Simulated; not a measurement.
How long does r²SCAN take for ZnBSi2H7?

ZnBSi2H7 has 11 atoms, and is taken here as neutral and with spin multiplicity 1. A run at the r²SCAN-D4/def2-SVP level (116 basis functions) took 3.6 s, on 2 threads of an Arm Neoverse V1. Every run below took under ten seconds.

Neighbour distances: Zn–Si 2.35 Å, B–Si 1.96 Å, Si–H 1.47 to 1.65 Å, B–H 1.19 to 1.37 Å. Single points, run with an electronic-structure code. Each run used 2 threads of an Arm Neoverse V1.

Method     Basis                     Energy (hartree)  Wall time  Notes
r²SCAN-D4  def2-SVP (116 functions)  −2386.78525       3.6 s      no search from other starts
HF         STO-3G (48 functions)     −2356.80805       1.3 s

No cost ratio is given, since the runs differ in settings.

The r²SCAN-D4/def2-SVP run was launched with:
    dft run input.yaml --threads 2 --pin off --max-ram 4350MiB --events-out events.jsonl --progress --plain --runs-dir runs

Each time is the wall time of a single run on a host shared with other jobs, which makes it rough. The program was a development build of December 2026, and later builds may differ in speed. Unless noted, its times include a search for a lower state from other starts. The results hold for the settings shown, and need not be converged.
